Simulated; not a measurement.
# How long does RPA@PBE take for Au3Br2?

Au3Br2 has 5 atoms, and is taken here as neutral and with spin multiplicity 2. A run at the RPA@PBE/def2-TZVP level (216 basis functions) finished in 20 s, on 4 threads of an Arm Neoverse V2, building on an earlier run. Every run below took under a minute.

Neighbour distances: Au–Au 2.64 to 3.08 Å, Au–Br 2.47 to 2.66 Å. Single points, computed with an electronic-structure code. Settings: def2-TZVP (216 functions); unrestricted; no search from other starts; core potential; started from an earlier run. Hardware for each run: 4 threads of an Arm Neoverse V2.

| Method | Energy (hartree) | Correlation energy (hartree) | Dipole (D) | Wall time | Notes |
| --- | --- | --- | --- | --- | --- |
| PBE-D4 | −5555.02339 | – | 0.98 | 8.5 s | also forces |
| revPBE-D4 | −5555.48662 | – | – | 8.5 s |  |
| B97M-V | −5554.69318 | – | – | 34 s |  |
| r²SCAN-D4 | −5555.81009 | – | – | 18 s |  |
| PBE0-D4 | −5555.05480 | – | – | 14 s |  |
| PBE-QIDH | −5553.86028 | – | – | 24 s | 18 frozen orbitals |
| MP2 | −5551.17280 | −1.83320 | – | 13 s | 18 frozen orbitals |
| RPA@PBE | −5551.65956 | −2.44698 | – | 20 s | 18 frozen orbitals |

No ratio to PBE-D4 is drawn for the higher levels, since the runs differ in settings.

The RPA@PBE run was launched with `dft run in.yaml --threads 4 --pin off --events-out ev --progress --plain --max-ram 4787MiB`.

Each time is the wall time of a single run on a shared host, where other jobs can slow it. The program was a development build of December 2026, and later builds may differ in speed. Results belong to these settings; their convergence is not shown here.
